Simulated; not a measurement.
# Ga12Sb12H32: results and run times by method

Ga12Sb12H32 has 56 atoms, and is taken here with a charge of −1 and with spin multiplicity 2. A run at the HSE06-D4/def2-SVP level (856 basis functions) needed 38 s, on one NVIDIA H100 GPU and 11 threads of an AMD EPYC 7R13 (Zen 3), building on an earlier run. Every run below took under a minute.

Neighbour distances: Ga–Sb 2.62 to 2.74 Å, Sb–H 1.71 to 1.72 Å, Ga–H 1.57 to 1.59 Å. Single points, run with an electronic-structure code. Settings: def2-SVP (856 functions); unrestricted; no search from other starts; density fitting; core potential. Hardware for each run: one NVIDIA H100 GPU and 11 threads of an AMD EPYC 7R13 (Zen 3).
- PBE-D4 (started from an earlier run): 12 s; energy −25994.59475 hartree
- HSE06-D4 (started from an earlier run): 38 s; energy −25995.23585 hartree
- PBE0-D4: 28 s; energy −25995.26448 hartree

No ratio to PBE-D4 is drawn for HSE06-D4 or PBE0-D4, because of different settings or a start from an earlier run.

The HSE06-D4 run was launched with `dft run in.yaml --threads 11 --pin off --events-out ev --progress --plain --max-ram 174080MiB --backend cuda --devices 0, --max-vram 75GiB`.

Times are wall-clock times, each measured once on a shared host, where other jobs can slow it. The times of the program are those of a development build of December 2026. The results hold for the settings shown, and need not be converged.
